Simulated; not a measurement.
# Timings for AlPH3O: HF and r²SCAN

AlPH3O (SMILES [AlH2][O][PH]) has 6 atoms, and is taken here as neutral and with spin multiplicity 2. A run at the r²SCAN-D4/def2-SVP level (65 basis functions) took 3.3 s, on 1 thread of an Arm Neoverse V2. Every run below took under ten seconds.

Neighbour distances: P–O 1.65 Å, Al–O 1.67 Å, P–H 1.41 Å, Al–H 1.53 Å. Single points, computed with an electronic-structure code. Settings: unrestricted. Hardware for each run: 1 thread of an Arm Neoverse V2.
- r²SCAN-D4 (def2-SVP, 65 functions; no search from other starts): 3.3 s; energy −660.47633 hartree
- HF (STO-3G, 26 functions): 0.14 s; energy −651.50829 hartree

No cost ratio is given, since the runs differ in settings.

The r²SCAN-D4/def2-SVP run was launched with `dft run input.yaml --threads 1 --pin off --max-ram 2610MiB --events-out events.jsonl --progress --plain --runs-dir runs`.

Each time is the wall time of a single run on a shared host, where other jobs can slow it. The times of the program are those of a development build of December 2026. Unless noted, its times include a search for a lower state from other starts. The results hold for the settings shown, and need not be converged.
